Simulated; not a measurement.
How long does CCSD(T) take for Li3H3?

Li3H3 has 6 atoms, and is taken here as neutral and with spin multiplicity 5, which need not be its ground state. A run at the CCSD(T)/def2-TZVPP level (99 basis functions) needed 5.5 s, on 4 threads of an Arm Neoverse N1, building on an earlier run. Every run below took under ten seconds.

Neighbour distances: H–H 0.75 Å. No bond of normal length joins its 5 pieces, which come within 2.92 Å. Single points, computed with an electronic-structure code. Settings: unrestricted; no search from other starts. Each run used 4 threads of an Arm Neoverse N1.

Method      Basis                      Energy (hartree)  Correlation energy (hartree)  Wall time  Notes
PBE-D4      def2-TZVP (60 functions)   −24.07797         –                             0.75 s     started from an earlier run
B97M-V      def2-TZVP (60 functions)   −24.19869         –                             3.1 s      started from an earlier run
r²SCAN-D4   def2-TZVP (60 functions)   −24.12500         –                             1.7 s      started from an earlier run
HF          6-31G (33 functions)       −23.90898         –                             0.15 s
HSE06-D4    def2-TZVP (60 functions)   −24.08788         –                             0.90 s     started from an earlier run
r²SCAN0-D4  def2-TZVP (60 functions)   −24.12167         –                             1.6 s      started from an earlier run
ωB97M-V     def2-TZVP (60 functions)   −24.06613         –                             6.5 s      started from an earlier run
MP2         def2-TZVP (60 functions)   −24.04430         −0.12462                      0.20 s     no frozen orbitals; started from an earlier run
RPA@PBE     def2-TZVP (60 functions)   −24.24304         −0.33516                      1.1 s      no frozen orbitals; started from an earlier run
CCSD(T)     def2-TZVPP (99 functions)  −24.07729         −0.15591                      5.5 s      no frozen orbitals; started from an earlier run

No ratio to PBE-D4/def2-TZVP is drawn for the higher levels, because of different settings or a start from an earlier run.

The CCSD(T)/def2-TZVPP run was launched with:
    dft run in.yaml --threads 4 --pin off --events-out ev --progress --plain --max-ram 3916MiB

Each time is the wall time of a single run on a host shared with other jobs, which makes it rough. The times of the program are those of a development build of December 2026. The results hold for the settings shown, and need not be converged.
